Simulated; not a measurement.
C4H5F3: results and run times by method

C4H5F3 has 12 atoms, and is taken here with a charge of +1 and with spin multiplicity 2. A run at the HSE06/def2-mTZVPP level (173 basis functions) took 19 s, on 4 threads of an Intel Xeon Platinum 8488C (Sapphire Rapids). Every run below took under a minute.

Neighbour distances: C–F 1.34 to 1.36 Å, C–C 1.32 to 1.49 Å, C–H 1.08 to 1.10 Å. Single points, computed with an electronic-structure code. Each run used 4 threads of an Intel Xeon Platinum 8488C (Sapphire Rapids).

Method  Basis                        Energy (hartree)  Wall time  Notes
wPBEh   def2-TZVP (247 functions)    −454.33639        5.5 s      unrestricted
HSE06   def2-mTZVPP (173 functions)  −454.25494        19 s       restricted open-shell; also forces

No cost ratio is given, since the runs differ in settings.

The HSE06/def2-mTZVPP run was launched with:
    dft run in.yaml --threads 4 --pin off --events-out ev --progress --plain --max-ram 11315MiB

Each time is the wall time of a single run on a shared host, where other jobs can slow it. The times of the program are those of a development build of December 2026. Unless noted, its times include a search for a lower state from other starts. Results belong to these settings; their convergence is not shown here.
